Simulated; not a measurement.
# What PBEsol and PBE0-DH cost for C4H12S4Zr

C4H12S4Zr has 21 atoms, and is taken here with a charge of −1 and with spin multiplicity 2. A run at the PBE0-DH/def2-mTZVPP level (277 basis functions) took 16 s, on one NVIDIA H100 GPU and 4 threads of an AMD EPYC 7R13 (Zen 3).

Neighbour distances: Zr–S 2.41 to 2.43 Å, C–S 1.82 Å, C–H 1.09 Å. Single point, run with an electronic-structure code. Settings: def2-mTZVPP (277 functions); unrestricted; core potential. PBE0-DH (24 frozen orbitals) took 16 s on one NVIDIA H100 GPU and 4 threads of an AMD EPYC 7R13 (Zen 3). Result: energy −1798.85968 hartree.

Another geometry was used too. Neighbour distances: Zr–S 2.32 to 2.33 Å, Zr–C 3.13 Å, C–S 1.75 Å, C–H 1.05 Å. The geometry need not be a minimum. Single point with forces, computed with an electronic-structure code. Settings: def2-SVP (219 functions); unrestricted; density fitting; core potential. PBEsol took 77 s on 4 threads of an AMD EPYC 7R13 (Zen 3). Result: energy −1794.75483 hartree.

The PBE0-DH/def2-mTZVPP run was launched with `dft run in.yaml --threads 4 --pin off --events-out ev --progress --plain --max-ram 66560MiB --backend cuda --devices 0, --max-vram 37GiB`.

Times are wall-clock times, each measured once on a shared host, where other jobs can slow it. Other jobs may have used the GPU too. The program was a development build of December 2026, and later builds may differ in speed. Unless noted, its times include a search for a lower state from other starts. Results belong to these settings; their convergence is not shown here.
